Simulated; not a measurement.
# The cost of calculations on C6H8N2

C6H8N2 (SMILES C=Cc1c[nH]cc1N) has 16 atoms, and is taken here as neutral and with spin multiplicity 1. A run at the CCSD(T)/def2-SVP level (152 basis functions) finished in 3.7 min, on 2 threads of an AMD EPYC (Zen 3).

Neighbour distances: C–N 1.36 to 1.40 Å, C–C 1.35 to 1.45 Å, N–H 1.01 to 1.02 Å, C–H 1.09 to 1.10 Å. Single points, computed with an electronic-structure code. Each run used 2 threads of an AMD EPYC (Zen 3).

| Method | Basis | Energy (hartree) | Correlation energy (hartree) | Wall time | Notes |
| --- | --- | --- | --- | --- | --- |
| MP2 | def2-TZVPP (360 functions) | −342.22484 | −1.37646 | 65 s | 8 frozen orbitals |
| CCSD(T) | def2-SVP (152 functions) | −341.69641 | −1.22561 | 3.7 min | 8 frozen orbitals |

No cost ratio is given, since the runs differ in settings.

Another geometry was used too. Neighbour distances: C–N 1.35 to 1.39 Å, C–C 1.33 to 1.45 Å, N–H 1.01 Å, C–H 1.07 to 1.08 Å. Single point, run with an electronic-structure code. Settings: def2-SVP (152 functions); no search from other starts. r²SCAN-D4 took 13 s on 2 threads of an AMD EPYC (Zen 3). Result: energy −342.47734 hartree, HOMO–LUMO gap 3.88 eV.

The CCSD(T)/def2-SVP run was launched with `dft run input.yaml --threads 2 --pin off --max-ram 5220MiB --events-out events.jsonl --progress --plain --runs-dir runs`.

Times are wall-clock times, each measured once on a host shared with other jobs, which makes it rough. The times of the program are those of a development build of December 2026. Unless noted, its times include a search for a lower state from other starts. Results belong to these settings; their convergence is not shown here.
